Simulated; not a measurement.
# C4H6O3 at 3 levels of theory: results, times and hardware

C4H6O3 (SMILES O=C1CC(CO)O1) has 13 atoms, and is taken here as neutral and with spin multiplicity 1. A run at the CCSD(T)/def2-SVP level (128 basis functions) needed 23 s, on 4 threads of an Arm Neoverse V1. Every run below took under a minute.

Neighbour distances: C–O 1.19 to 1.47 Å, C–C 1.51 to 1.54 Å, O–H 0.97 Å, C–H 1.10 to 1.11 Å. Single points, run with an electronic-structure code. Each one ran with 4 threads of an Arm Neoverse V1.
- MP2 (def2-TZVPP, 301 functions; 7 frozen orbitals): 7.2 s; energy −381.04297 hartree, correlation energy −1.35295 hartree
- CCSD(T) (def2-SVP, 128 functions; 7 frozen orbitals): 23 s; energy −380.40167 hartree, correlation energy −1.16190 hartree

No cost ratio is given, since the runs differ in settings.

Another geometry was used too. Neighbour distances: C–O 1.19 to 1.44 Å, C–C 1.52 to 1.54 Å, O–H 0.96 Å, C–H 1.09 to 1.10 Å. Single point, computed with an electronic-structure code. Settings: def2-SVP (128 functions); no search from other starts. r²SCAN-D4 took 1.8 s on 4 threads of an Arm Neoverse V1. Result: energy −381.19751 hartree.

The CCSD(T)/def2-SVP run was launched with `dft run input.yaml --threads 4 --pin off --max-ram 8700MiB --events-out events.jsonl --progress --plain --runs-dir runs`.

Times are wall-clock times, each measured once on a host shared with other jobs, which makes it rough. The program was a development build of December 2026, and later builds may differ in speed. Unless noted, its times include a search for a lower state from other starts. Results belong to these settings; their convergence is not shown here.
